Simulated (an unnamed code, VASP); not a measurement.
# K at 4 levels of theory: results, times and hardware

The system is a crystal of composition K. A run at the r²SCANh level (1 atom, 4×4×4 k mesh) took 11 s in the unnamed code, on 2 threads of an Arm Neoverse V1.

Cell: 1 atom, space group Pm-3m, edges of 4.310 Å, angles of 90°, 80.09 Å³ per atom. Single points with forces and stress, run with the unnamed code. Settings: a 4×4×4 k mesh; no spin polarisation.

| Method | Basis | Gap (eV) | Pressure (GPa) | Wall time | Hardware | Notes |
| --- | --- | --- | --- | --- | --- | --- |
| PBE | PAW, 420 eV | none | 0.0 | 0.37 s | 1 thread, Intel Xeon 6975P-C (Granite Rapids) |  |
| r²SCAN | PAW, 500 eV | none | 0.0 | 1.3 s | 1 thread, AMD EPYC 9R45 (Zen 5) |  |
| r²SCANh | PAW, 500 eV | none | 0.0 | 11 s | 2 threads, Arm Neoverse V1 | also fields on a grid |

No ratio to PBE is drawn for r²SCAN or r²SCANh, since the runs differ in hardware and settings.

The starting cell is the same as above. Relaxations of cell and atoms, computed with VASP 6.6.1. Settings: no spin polarisation.

| Method | Basis | k mesh | Relaxed volume (Å³/atom) | Gap (eV) | Hardware |
| --- | --- | --- | --- | --- | --- |
| PBEsol | PAW (K_sv), 500 eV | 11×11×11 | 76.69 | none | 1 MPI rank, AMD EPYC (Zen 3) |
| r²SCAN | PAW (K_sv), 600 eV | 10×10×10 | 79.71 | none | 1 MPI rank, Intel Xeon |

The r²SCANh run was launched with `dft run input.yaml --threads 2 --pin off --max-ram 5632MiB --backend cpu --events-out ev --progress --plain --runs-dir out`.

Times are wall-clock times, each measured once on a shared host, where other jobs can slow it. The unnamed code was a development build of December 2026, and later builds may differ in speed. The results hold for the settings shown, and need not be converged.
